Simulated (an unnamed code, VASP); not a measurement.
# What r²SCAN cost for Ti2

The system is a wire of composition Ti2. A relaxation of the atoms and part of the cell at the r²SCAN level (2 atoms, 1×1×23 k mesh) finished in 5.0 min in the unnamed code, on 2 threads of an AMD EPYC (Zen 3).

Starting cell: 2 atoms, edges of 11.300, 9.300 and 2.740 Å, angles of 90°. Relaxation of the atoms and part of the cell, run with the unnamed code. Further output: populations and fields on a grid. Settings: plane waves to 500 eV with PAW; a 1×1×23 k mesh; spin-polarised. r²SCAN took 5.0 min on 2 threads of an AMD EPYC (Zen 3). Result: no gap, net moment 0.61 μB.

Another structure of this composition: 2 atoms, edges of 11.300, 9.300 and 2.632 Å, angles of 90°. Single point with forces, stress and populations, computed with VASP 6.6.1. Settings: plane waves to 520 eV with PAW (Ti_sv); a 1×1×24 k mesh; spin-polarised; PBE. Result: no gap, largest force 0.007 eV/Å, net moment 0.36 μB.

The r²SCAN run was launched with `dft run input.yaml --threads 2 --pin off --max-ram 5120MiB --backend cpu --events-out ev --progress --plain --runs-dir out`.

Times are wall-clock times, each measured once on a shared host, where other jobs can slow it. The unnamed code was a development build of December 2026, and later builds may differ in speed. With spin, its times can include a search for a lower state. The 1×1×23 and 1×1×24 meshes are coarse, and a denser one would cost more. Some runs may not have reached the lowest state. The results hold for the settings shown, and need not be converged.
